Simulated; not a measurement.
Timings for C3H9InSe3: r²SCANh and revPBE0

C3H9InSe3 has 16 atoms, and is taken here with a charge of −1 and with spin multiplicity 2. A run at the revPBE0-D4/def2-SVPD level (287 basis functions) finished in 9.0 s, on one NVIDIA H100 GPU and 4 threads of an AMD EPYC 7R13 (Zen 3).

Neighbour distances: In–Se 2.66 Å, Se–Se 2.32 Å, C–Se 1.95 to 1.96 Å, C–H 1.09 Å. No bond of normal length joins C2H6Se2 and CH3InSe, which come within 2.52 Å. Single point, run with an electronic-structure code. Settings: def2-SVPD (287 functions); restricted open-shell; core potential. revPBE0-D4 took 9.0 s on one NVIDIA H100 GPU and 4 threads of an AMD EPYC 7R13 (Zen 3). Result: energy −7513.20590 hartree.

Another geometry was used too. Neighbour distances: In–Se 2.75 to 3.24 Å, Se–Se 2.20 Å, C–Se 1.80 to 1.97 Å, C–H 1.00 to 1.28 Å. The geometry need not be a minimum. Single point with forces, run with an electronic-structure code. Settings: STO-3G (105 functions); unrestricted. r²SCANh took 80 s on 4 threads of an AMD EPYC 7R13 (Zen 3). Result: energy −12927.98140 hartree.

The revPBE0-D4/def2-SVPD run was launched with:
    dft run in.yaml --threads 4 --pin off --events-out ev --progress --plain --max-ram 46080MiB --backend cuda --devices 0, --max-vram 37GiB

Times are wall-clock times, each measured once on a shared host, where other jobs can slow it. Other jobs may have used the GPU too. The program was a development build of December 2026, and later builds may differ in speed. Unless noted, its times include a search for a lower state from other starts. The results hold for the settings shown, and need not be converged.
